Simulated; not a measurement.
# C5H6FN at 3 levels of theory: results, times and hardware

C5H6FN (SMILES Cc1cc[nH]c1F) has 13 atoms, and is taken here as neutral and with spin multiplicity 1. A run at the CCSD(T)/def2-SVP level (128 basis functions) finished in 55 s, on 2 threads of an Intel Xeon at 2.5 GHz (Skylake/Cascade Lake).

Neighbour distances include: C–F 1.33 Å, C–N 1.36 to 1.38 Å, C–C 1.38 to 1.50 Å, N–H 1.01 Å. Single points, run with an electronic-structure code. Each one ran with 2 threads of an Intel Xeon at 2.5 GHz (Skylake/Cascade Lake).

| Method | Basis | Energy (hartree) | Correlation energy (hartree) | Wall time | Notes |
| --- | --- | --- | --- | --- | --- |
| MP2 | def2-TZVPP (301 functions) | −348.08785 | −1.25896 | 29 s | 7 frozen orbitals |
| CCSD(T) | def2-SVP (128 functions) | −347.52509 | −1.09166 | 55 s | 7 frozen orbitals |

No cost ratio is given, since the runs differ in settings.

Another geometry was used too. Neighbour distances include: C–F 1.34 Å, C–N 1.36 Å, C–C 1.37 to 1.49 Å, N–H 1.01 Å. Single point, computed with an electronic-structure code. Settings: def2-SVP (128 functions); no search from other starts. r²SCAN-D4 took 5.7 s on 2 threads of an Intel Xeon at 2.5 GHz (Skylake/Cascade Lake). Result: energy −348.27494 hartree, HOMO–LUMO gap 5.45 eV.

The CCSD(T)/def2-SVP run was launched with `dft run input.yaml --threads 2 --pin off --max-ram 5220MiB --events-out events.jsonl --progress --plain --runs-dir runs`.

Each time is the wall time of a single run on a host shared with other jobs, which makes it rough. The program was a development build of December 2026, and later builds may differ in speed. Unless noted, its times include a search for a lower state from other starts. The results hold for the settings shown, and need not be converged.
